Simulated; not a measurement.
# Timings for Lu8Te: LDA, r²SCAN and more

The system is a crystal of composition Lu8Te. A run at the r²SCAN level (9 atoms, 4×4×8 k mesh) needed 56 s, on 4 threads of an Arm Neoverse V2. Every run below took under five minutes.

Cell: 9 atoms, space group P-62m, edges of 9.006, 9.006 and 3.681 Å, angles of 90°, 90° and 120°, 28.73 Å³ per atom. Single points with forces, stress and populations, run with an electronic-structure code. Settings: a 4×4×8 k mesh; no spin polarisation. Each run used 4 threads of an Arm Neoverse V2.

| Method | Basis | Gap (eV) | Pressure (GPa) | Largest force (eV/Å) | Wall time | Notes |
| --- | --- | --- | --- | --- | --- | --- |
| LDA | PAW, 420 eV | none | −5.1 | 0.039 | 37 s |  |
| PBEsol | PAW, 420 eV | none | −2.7 | 0.037 | 31 s |  |
| r²SCAN | PAW, 500 eV | none | −0.6 | 0.055 | 56 s | also fields on a grid |

No ratio to LDA is drawn for r²SCAN, since the runs differ in settings.

Starting cell: 9 atoms, space group P-62m, edges of 9.000, 9.000 and 3.687 Å, angles of 90°, 90° and 120°, 28.74 Å³ per atom. Relaxation of cell and atoms, computed with an electronic-structure code. Settings: plane waves to 500 eV with PAW (an earlier set); a 4×4×9 k mesh; no spin polarisation. r²SCAN took 2.5 min on 4 threads of an Intel Xeon Platinum 8488C (Sapphire Rapids). Result: relaxed volume 28.44 Å³/atom, no gap.

The r²SCAN (single point) run was launched with `dft run input.yaml --threads 4 --pin off --max-ram 8192MiB --backend cpu --events-out ev --progress --plain --runs-dir out`.

Times are wall-clock times, each measured once on a host shared with other jobs, which makes it rough. The program was a development build of December 2026, and later builds may differ in speed. The results hold for the settings shown, and need not be converged.
